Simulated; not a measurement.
How long does r²SCAN take for CH2ClSiSn?

CH2ClSiSn has 6 atoms, and is taken here with a charge of −1 and with spin multiplicity 1. A run at the r²SCAN-D4/def2-SVPD level (119 basis functions) finished in 2.4 s, on 2 threads of an Arm Neoverse V2. Every run below took under ten seconds.

Neighbour distances include: Sn–Cl 2.59 Å, Sn–Si 2.95 Å, Sn–C 2.31 Å, Si–C 1.74 Å. No bond of normal length joins CHClSiSn and H, which come within 2.23 Å. Single points, run with an electronic-structure code. Hardware for each run: 2 threads of an Arm Neoverse V2.

Method     Basis                      Energy (hartree)  Wall time  Notes
r²SCAN-D4  def2-SVPD (119 functions)  −1003.06975       2.4 s      no search from other starts; core potential
HF         STO-3G (52 functions)      −6741.81158       0.42 s

No cost ratio is given, since the runs differ in settings.

The r²SCAN-D4/def2-SVPD run was launched with:
    dft run input.yaml --threads 2 --pin off --max-ram 4350MiB --events-out events.jsonl --progress --plain --runs-dir runs

Each time is the wall time of a single run on a shared host, where other jobs can slow it. The times of the program are those of a development build of December 2026. Unless noted, its times include a search for a lower state from other starts. Results belong to these settings; their convergence is not shown here.
